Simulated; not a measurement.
# The cost of calculations on C4H7BN2

C4H7BN2 (SMILES Bc1cccn1N) has 14 atoms, and is taken here as neutral and with spin multiplicity 1. A run at the r²SCAN-D4/def2-SVP level (133 basis functions) needed 3.3 s, on 2 threads of an Arm Neoverse V2. Every run below took under ten seconds.

Neighbour distances include: N–N 1.39 Å, C–N 1.34 to 1.38 Å, C–C 1.38 to 1.40 Å, B–C 1.51 Å. Single points, computed with an electronic-structure code. Hardware for each run: 2 threads of an Arm Neoverse V2.

| Method | Basis | Energy (hartree) | HOMO–LUMO gap (eV) | Wall time | Notes |
| --- | --- | --- | --- | --- | --- |
| r²SCAN-D4 | def2-SVP (133 functions) | −290.55353 | 3.51 | 3.3 s | no search from other starts |
| HF | STO-3G (42 functions) | −285.47736 | – | 0.26 s |  |

No cost ratio is given, since the runs differ in settings.

The r²SCAN-D4/def2-SVP run was launched with `dft run input.yaml --threads 2 --pin off --max-ram 5220MiB --events-out events.jsonl --progress --plain --runs-dir runs`.

Each time is the wall time of a single run on a host shared with other jobs, which makes it rough. The program was a development build of December 2026, and later builds may differ in speed. Unless noted, its times include a search for a lower state from other starts. The results hold for the settings shown, and need not be converged.
